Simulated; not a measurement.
# CH3MgP: results and run times by method

CH3MgP (SMILES C=[P][MgH]) has 6 atoms, and is taken here as neutral and with spin multiplicity 1. A run at the CCSD(T)/def2-TZVPP level (147 basis functions) finished in 18 s, on 2 threads of an Arm Neoverse V1.

Neighbour distances: Mg–P 2.45 Å, C–P 1.68 Å, Mg–H 1.70 Å, C–H 1.09 Å. Single points, computed with an electronic-structure code. Each one ran with 2 threads of an Arm Neoverse V1.

| Method | Basis | Energy (hartree) | Correlation energy (hartree) | HOMO–LUMO gap (eV) | Dipole (D) | Wall time | Notes |
| --- | --- | --- | --- | --- | --- | --- | --- |
| PBE0 | def2-TZVPD (142 functions) | −581.02707 | – | 4.22 | 0.57 | 2.5 s | also forces |
| CCSD(T) | def2-TZVPP (147 functions) | −580.50848 | −0.57439 | – | – | 18 s | 7 frozen orbitals |

No ratio is drawn from the two times, since the runs differ in settings.

Another geometry was used too. Neighbour distances: Mg–P 2.43 Å, C–P 1.66 Å, Mg–H 1.67 Å, C–H 1.08 to 1.10 Å. Single point, run with an electronic-structure code. Settings: def2-SVP (65 functions); no search from other starts. r²SCAN-D4 took 1.2 s on 2 threads of an Arm Neoverse V1. Result: energy −580.99063 hartree.

The CCSD(T)/def2-TZVPP run was launched with `dft run input.yaml --threads 2 --pin off --max-ram 4350MiB --events-out events.jsonl --progress --plain --runs-dir runs`.

Times are wall-clock times, each measured once on a shared host, where other jobs can slow it. The times of the program are those of a development build of December 2026. Unless noted, its times include a search for a lower state from other starts. Results belong to these settings; their convergence is not shown here.
